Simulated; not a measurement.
# How long does CCSD(T) take for BBr?

BBr has 2 atoms, and is taken here with a charge of +1 and with spin multiplicity 2. A run at the CCSD(T)/def2-QZVPP level (146 basis functions) took 35 s, on 1 thread of an Arm Neoverse V1. Every run below took under a minute.

Neighbour distances: B–Br 1.85 Å. Single points, run with an electronic-structure code. Settings: def2-QZVPP (146 functions). Hardware for each run: 1 thread of an Arm Neoverse V1.

| Method | Energy (hartree) | Correlation energy (hartree) | Wall time | Notes |
| --- | --- | --- | --- | --- |
| BLYP | −2598.66491 | – | 3.8 s | unrestricted |
| PBE | −2598.21387 | – | 3.0 s | unrestricted |
| B97M-V | −2598.18079 | – | 13 s | unrestricted |
| r²SCAN | −2598.60654 | – | 7.0 s | unrestricted |
| HF | −2596.77311 | – | 3.2 s | unrestricted |
| B3LYP | −2598.66568 | – | 5.5 s | unrestricted |
| PBE0 | −2598.29976 | – | 5.0 s | unrestricted |
| ωB97M-V | −2598.47654 | – | 14 s | unrestricted |
| B2PLYP | −2598.19814 | – | 8.0 s | 15 frozen orbitals; unrestricted |
| CCSD(T) | −2597.02695 | −0.25566 | 35 s | 15 frozen orbitals; restricted open-shell |

No ratio to PBE is drawn for the higher levels, because of different settings or searches for a lower state.

The CCSD(T) run was launched with `dft run in.yaml --threads 1 --pin off --events-out ev --progress --plain --max-ram 2393MiB`.

Each time is the wall time of a single run on a shared host, where other jobs can slow it. The times of the program are those of a development build of December 2026. Unless noted, its times include a search for a lower state from other starts. The results hold for the settings shown, and need not be converged.
